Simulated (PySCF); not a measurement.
# Timings for C3H6SSi: TPSS, CCSD(T) and more

C3H6SSi (SMILES C=C1[SiH2]CS1) has 11 atoms, and is taken here as neutral and with spin multiplicity 1. A run at the CCSD(T)/def2-SVP level (108 basis functions) took 64 s in PySCF, on 1 thread of an Intel Xeon at 2.7 GHz. Every run below took under five minutes.

Neighbour distances include: C–S 1.78 to 1.84 Å, Si–C 1.89 to 1.92 Å, C–C 1.33 Å, Si–H 1.46 Å. Single points, run with PySCF 2.14.0. Hardware for each run: 1 thread of an Intel Xeon at 2.7 GHz.

| Method | Basis | Energy (hartree) | Correlation energy (hartree) | HOMO–LUMO gap (eV) | Dipole (D) | Wall time | Notes |
| --- | --- | --- | --- | --- | --- | --- | --- |
| TPSS | 6-311G** (142 functions) | −805.69228 | – | 3.78 | 1.77 | 2.0 min | also forces |
| HF | def2-SVP (108 functions) | −803.21230 | – | 11.54 | 2.03 | 12 s | also forces |
| B3LYP | 6-31G* (95 functions) | −805.57263 | – | 5.12 | 1.78 | 54 s | Cartesian functions; also forces |
| PBE0 | def2-SVP (108 functions) | −804.86543 | – | 5.73 | 1.69 | 52 s | also forces |
| B2PLYP | aug-cc-pVDZ (177 functions) | −805.18924 | – | – | – | 92 s | 13 frozen orbitals |
| MP2 | 6-31G (65 functions) | −803.72543 | −0.37343 | – | – | 14 s | 13 frozen orbitals; also forces |
| CCSD(T) | def2-SVP (108 functions) | −803.91999 | −0.70769 | – | – | 64 s | 13 frozen orbitals |

On like hardware and at like settings, PBE0/def2-SVP took about 4.2 times as long as HF/def2-SVP. No ratio to HF/def2-SVP is drawn for the other higher levels, since the runs differ in settings.

The CCSD(T)/def2-SVP run was launched with `OMP_NUM_THREADS=1 python run.py`.

Times are wall-clock times, each measured once on a host shared with other jobs, which makes it rough. The results hold for the settings shown, and need not be converged.
